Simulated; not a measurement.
Hf27WO54F6 at 3 levels of theory: results, times and hardware

The system is a slab of composition Hf27WO54F6. A run at the HSE06-D3(BJ) level (88 atoms, 1×1×1 k mesh) took 35 s, on one NVIDIA H100 GPU and 4 threads of an AMD EPYC 7R13 (Zen 3). Every run below took under a minute.

Cell: 88 atoms, edges of 10.776, 10.776 and 22.832 Å, angles of 90°, 90° and 60°. Single points, run with an electronic-structure code. Settings: a 1×1×1 k mesh; no spin polarisation. Each one ran with one NVIDIA H100 GPU and 4 threads of an AMD EPYC 7R13 (Zen 3).

Method        Basis        Gap (eV)  Largest force (eV/Å)  Wall time  Notes
PBE           PAW, 420 eV  2.06      0.648                 4.8 s      also forces
r²SCAN        PAW, 500 eV  2.29      0.824                 7.2 s      also forces
HSE06-D3(BJ)  PAW, 420 eV  3.34      –                     35 s

No ratio to PBE is drawn for r²SCAN or HSE06-D3(BJ), since the runs differ in settings. From PBE to HSE06-D3(BJ) the gap goes from 2.06 to 3.34 eV. The forces show that the atoms are well away from equilibrium.

Times are wall-clock times, each measured once on a host shared with other jobs, which makes it rough. Other jobs may have used the GPU too. The program was a development build of December 2026, and later builds may differ in speed. Gaps lie between the cell's highest filled and lowest empty level on the k mesh. Results belong to these settings; their convergence is not shown here.
